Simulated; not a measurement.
# C4H12AsCu at 3 levels of theory: results, times and hardware

C4H12AsCu has 18 atoms, and is taken here with a charge of +1 and with spin multiplicity 2. A run at the PBE0-D4/def2-TZVP level (289 basis functions) finished in 26 s, on 4 threads of an Arm Neoverse V1. Every run below took under a minute.

Neighbour distances: Cu–As 2.31 Å, C–As 1.97 Å, Cu–C 1.92 Å, C–H 1.11 Å. Single points, computed with an electronic-structure code. Settings: def2-TZVP (289 functions); unrestricted; no search from other starts. Each one ran with 4 threads of an Arm Neoverse V1.

| Method | Energy (hartree) | Wall time | Notes |
| --- | --- | --- | --- |
| PBE-D4 | −4035.06061 | 9.0 s | started from an earlier run |
| HF | −4031.41221 | 24 s | started from an earlier run |
| PBE0-D4 | −4035.14961 | 26 s |  |

No ratio to PBE-D4 is drawn for PBE0-D4, since the runs differ in settings.

The PBE0-D4 run was launched with `dft run in.yaml --threads 4 --pin off --events-out ev --progress --plain --max-ram 4787MiB`.

Times are wall-clock times, each measured once on a shared host, where other jobs can slow it. The times of the program are those of a development build of December 2026. Results belong to these settings; their convergence is not shown here.
